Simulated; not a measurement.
# Co4Si3: results and run times by method

Co4Si3 has 7 atoms, and is taken here with a charge of +1 and with spin multiplicity 8, which need not be its ground state. A run at the PBE0-D4/def2-TZVP level (291 basis functions) took 6.5 min, on 4 threads of an Arm Neoverse V1, building on an earlier run.

Neighbour distances: Co–Co 2.24 to 2.26 Å, Co–Si 2.16 to 2.56 Å, Si–Si 2.44 to 2.74 Å. Single points, run with an electronic-structure code. Settings: def2-TZVP (291 functions); unrestricted; no search from other starts; started from an earlier run. Each run used 4 threads of an Arm Neoverse V1.

| Method | Energy (hartree) | Wall time | Notes |
| --- | --- | --- | --- |
| PBE-D4 | −6398.21329 | 43 s | also forces |
| r²SCAN-D4 | −6399.35537 | 4.0 min |  |
| PBE0-D4 | −6398.10621 | 6.5 min |  |

No ratio to PBE-D4 is drawn for r²SCAN-D4 or PBE0-D4, since the runs differ in settings. ⟨S²⟩ of the unrestricted determinant reaches 16.78, against 15.75 for a pure spin state.

The PBE0-D4 run was launched with `dft run in.yaml --threads 4 --pin off --events-out ev --progress --plain --max-ram 6963MiB`.

Each time is the wall time of a single run on a shared host, where other jobs can slow it. The program was a development build of December 2026, and later builds may differ in speed. Results belong to these settings; their convergence is not shown here.
